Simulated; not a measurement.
What PBE and PBE0 cost for C4H7CuN2Se

C4H7CuN2Se has 15 atoms, and is taken here as neutral and with spin multiplicity 3, which need not be its ground state. A run at the PBE0-D4/def2-TZVP level (321 basis functions) took 39 s, on 4 threads of an Arm Neoverse V1, building on an earlier run. Every run below took under five minutes.

Neighbour distances include: Cu–Se 2.28 Å, Cu–C 1.98 to 2.02 Å, C–N 1.35 to 1.38 Å, C–C 1.36 Å. Single points, computed with an electronic-structure code. Settings: def2-TZVP (321 functions); unrestricted; no search from other starts; started from an earlier run. Each one ran with 4 threads of an Arm Neoverse V1.

Method     Energy (hartree)  Wall time
PBE-D4     −4307.38253       16 s
r²SCAN-D4  −4308.13165       46 s
HF         −4303.29659       89 s
LC-ωPBE    −4307.56719       53 s
PBE0-D4    −4307.45845       39 s

No ratio to PBE-D4 is drawn for r²SCAN-D4, LC-ωPBE or PBE0-D4, because of a start from an earlier run.

The PBE0-D4 run was launched with:
    dft run in.yaml --threads 4 --pin off --events-out ev --progress --plain --max-ram 4787MiB

Each time is the wall time of a single run on a host shared with other jobs, which makes it rough. The program was a development build of December 2026, and later builds may differ in speed. Results belong to these settings; their convergence is not shown here.
